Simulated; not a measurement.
# How long does r²SCAN take for Lu2RuPt?

The system is a crystal of composition Lu2RuPt. A relaxation of cell and atoms at the r²SCAN level (4 atoms, 12×12×12 k mesh) took 3.4 min, on 1 thread of an Arm Neoverse V2. Every run below took under five minutes.

Starting cell: 4 atoms, space group Fm-3m, edges of 4.780 Å, angles of 60°, 19.31 Å³ per atom. Relaxations of cell and atoms, computed with an electronic-structure code. Settings: a 12×12×12 k mesh; no spin polarisation. Hardware for each run: 1 thread of an Arm Neoverse V2.
- PBE (plane waves to 420 eV with PAW): 90 s; relaxed volume 19.24 Å³/atom, no gap
- r²SCAN (plane waves to 500 eV with PAW): 3.4 min; relaxed volume 18.80 Å³/atom, no gap

No ratio is drawn from the two times, since the runs differ in settings.

The r²SCAN run was launched with `dft run input.yaml --threads 1 --pin off --max-ram 2560MiB --backend cpu --events-out ev --progress --plain --runs-dir out`.

Each time is the wall time of a single run on a shared host, where other jobs can slow it. The times of the program are those of a development build of December 2026. Results belong to these settings; their convergence is not shown here.
